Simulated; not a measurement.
LiAl15N16H at 3 levels of theory: results, times and hardware

The system is a supercell of composition LiAl15N16H with a charge of +1 per cell. A run at the HSE06 level (33 atoms, 1×1×1 shifted k mesh) needed 8.4 s, on 8 threads of an Intel Xeon 6975P-C (Granite Rapids), building on an earlier run. Every run below took under ten seconds.

Cell: 33 atoms, edges of 6.260, 6.260 and 10.035 Å, angles of 90°, 90° and 120°, 10.32 Å³ per atom. Single points with forces, computed with an electronic-structure code. Settings: a 1×1×1 shifted k mesh; no spin polarisation. Each run used 8 threads of an Intel Xeon 6975P-C (Granite Rapids).

Method  Basis                         Gap (eV)  Largest force (eV/Å)  Wall time  Notes
PBE     PAW (an earlier set), 550 eV  0.30      0.014                 1.5 s
r²SCAN  PAW (an earlier set), 500 eV  0.36      0.453                 2.2 s
HSE06   PAW (an earlier set), 420 eV  0.91      0.450                 8.4 s      started from an earlier run; also populations and analysis of states

No ratio to PBE is drawn for r²SCAN or HSE06, since the runs differ in settings. At one k point in this cell, the results of HSE06 may be off.

The HSE06 run was launched with:
    dft run input.yaml --threads 8 --pin off --max-ram 18841MiB --backend cpu --events-out ev --progress --plain --runs-dir out

Times are wall-clock times, each measured once on a host shared with other jobs, which makes it rough. The times of the program are those of a development build of December 2026. Gaps lie between the cell's highest filled and lowest empty level on the k mesh. The 1×1×1 mesh is coarse, and a denser one would cost more. The results hold for the settings shown, and need not be converged.
